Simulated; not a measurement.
# Timings for CH5B2N: BLYP, CCSD(T) and more

CH5B2N has 9 atoms, and is taken here as neutral and with spin multiplicity 1. A run at the CCSD(T)/def2-TZVPP level (194 basis functions) took 41 s, on 2 threads of an Arm Neoverse V2. Every run below took under a minute.

Neighbour distances include: C–N 1.44 Å, B–N 1.46 Å, B–C 1.46 to 1.67 Å, B–B 1.72 Å. Single points, run with an electronic-structure code. Each run used 2 threads of an Arm Neoverse V2.

| Method | Basis | Energy (hartree) | Correlation energy (hartree) | HOMO–LUMO gap (eV) | Dipole (D) | Wall time | Notes |
| --- | --- | --- | --- | --- | --- | --- | --- |
| BLYP-D4 | def2-TZVPP (194 functions) | −145.51773 | – | 4.01 | – | 2.0 s |  |
| revPBE-D4 | def2-TZVPP (194 functions) | −145.55552 | – | 4.06 | – | 1.9 s |  |
| B97M-V | def2-TZVPP (194 functions) | −145.59399 | – | 4.52 | – | 9.0 s |  |
| r²SCAN-D4 | def2-TZVPP (194 functions) | −145.48748 | – | 4.47 | 1.58 | 4.1 s | also forces |
| HSE06-D4 | def2-TZVPP (194 functions) | −145.38662 | – | 5.25 | – | 2.7 s |  |
| PBE0-D4 | def2-TZVPP (194 functions) | −145.39605 | – | 6.03 | – | 2.4 s |  |
| ωB97X-V | def2-TZVPP (194 functions) | −145.53291 | – | 10.39 | – | 7.0 s |  |
| PBE-QIDH | def2-TZVPP (194 functions) | −145.36492 | – | – | – | 4.3 s | 4 frozen orbitals |
| MP2 | def2-QZVPP (378 functions) | −145.22372 | −0.62969 | – | – | 16 s | 4 frozen orbitals |
| RPA@PBE | def2-TZVPP (194 functions) | −145.53559 | −0.98671 | – | – | 4.4 s | 4 frozen orbitals |
| CCSD(T) | def2-TZVPP (194 functions) | −145.23624 | −0.64929 | – | – | 41 s | 4 frozen orbitals |

On like hardware and at like settings, PBE-QIDH/def2-TZVPP took about 2.2 times as long as BLYP-D4/def2-TZVPP, RPA@PBE/def2-TZVPP about 2.2 times and CCSD(T)/def2-TZVPP about 20 times. No ratio to BLYP-D4/def2-TZVPP is drawn for r²SCAN-D4/def2-TZVPP or MP2/def2-QZVPP, since the runs differ in settings.

The CCSD(T)/def2-TZVPP run was launched with `dft run in.yaml --threads 2 --pin off --events-out ev --progress --plain --max-ram 4352MiB`.

Each time is the wall time of a single run on a host shared with other jobs, which makes it rough. The times of the program are those of a development build of December 2026. Unless noted, its times include a search for a lower state from other starts. Results belong to these settings; their convergence is not shown here.
